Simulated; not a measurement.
# What r²SCAN and CCSD(T) cost for C4H2Te

C4H2Te (SMILES C#CC#C[TeH]) has 7 atoms, and is taken here as neutral and with spin multiplicity 1. A run at the CCSD(T)/def2-SVP level (92 basis functions) finished in 12 s, on 1 thread of an Arm Neoverse V2. Every run below took under a minute.

Neighbour distances: C–Te 2.03 Å, C–C 1.22 to 1.37 Å, Te–H 1.67 Å, C–H 1.07 Å. Single points, run with an electronic-structure code. Settings: core potential. Hardware for each run: 1 thread of an Arm Neoverse V2.

| Method | Basis | Energy (hartree) | Correlation energy (hartree) | Wall time | Notes |
| --- | --- | --- | --- | --- | --- |
| MP2 | def2-TZVPP (202 functions) | −420.61157 | −1.06299 | 6.6 s | 8 frozen orbitals |
| CCSD(T) | def2-SVP (92 functions) | −420.03533 | −0.67324 | 12 s | 8 frozen orbitals |

No cost ratio is given, since the runs differ in settings.

Another geometry was used too. Neighbour distances: C–Te 2.03 Å, C–C 1.21 to 1.36 Å, Te–H 1.65 Å, C–H 1.05 Å. Single point, computed with an electronic-structure code. Settings: def2-SVP (92 functions); no search from other starts; core potential. r²SCAN-D4 took 2.2 s on 1 thread of an Arm Neoverse V2. Result: energy −421.38556 hartree.

The CCSD(T)/def2-SVP run was launched with `dft run input.yaml --threads 1 --pin off --max-ram 2610MiB --events-out events.jsonl --progress --plain --runs-dir runs`.

Each time is the wall time of a single run on a host shared with other jobs, which makes it rough. The program was a development build of December 2026, and later builds may differ in speed. Unless noted, its times include a search for a lower state from other starts. Results belong to these settings; their convergence is not shown here.
